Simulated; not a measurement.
# C2H5NOS at 2 levels of theory: results, times and hardware

C2H5NOS (SMILES CSC(=N)O) has 10 atoms, and is taken here as neutral and with spin multiplicity 3, which need not be its ground state. A run at the revPBE0/x2c-TZVPPall level (236 basis functions) needed 25 s, on 4 threads of an Arm Neoverse V2. Every run below took under a minute.

Neighbour distances include: C–S 1.84 to 1.89 Å, C–O 1.41 Å, C–N 1.33 Å, O–H 1.02 Å. The geometry need not be a minimum. Single point, computed with an electronic-structure code. Settings: x2c-TZVPPall (236 functions); restricted open-shell. revPBE0 took 25 s on 4 threads of an Arm Neoverse V2. Result: energy −608.34370 hartree.

Another geometry was used too. Neighbour distances include: C–S 2.20 to 2.25 Å, C–O 1.68 Å, C–N 1.58 Å, O–H 1.21 Å. No bond of normal length joins C2H2NOS, H, H and H, which come within 1.36 Å. The geometry need not be a minimum. Single point with forces, run with an electronic-structure code. Settings: 6-31G* (84 functions); unrestricted. B2PLYP (9 frozen orbitals) took 17 s on 4 threads of an Arm Neoverse V2. Result: energy −606.54497 hartree.

⟨S²⟩ of the unrestricted determinant reaches 2.30, against 2.00 for a pure spin state.

The revPBE0/x2c-TZVPPall run was launched with `dft run in.yaml --threads 4 --pin off --events-out ev --progress --plain --max-ram 10444MiB`.

Times are wall-clock times, each measured once on a host shared with other jobs, which makes it rough. The times of the program are those of a development build of December 2026. Unless noted, its times include a search for a lower state from other starts. Results belong to these settings; their convergence is not shown here.
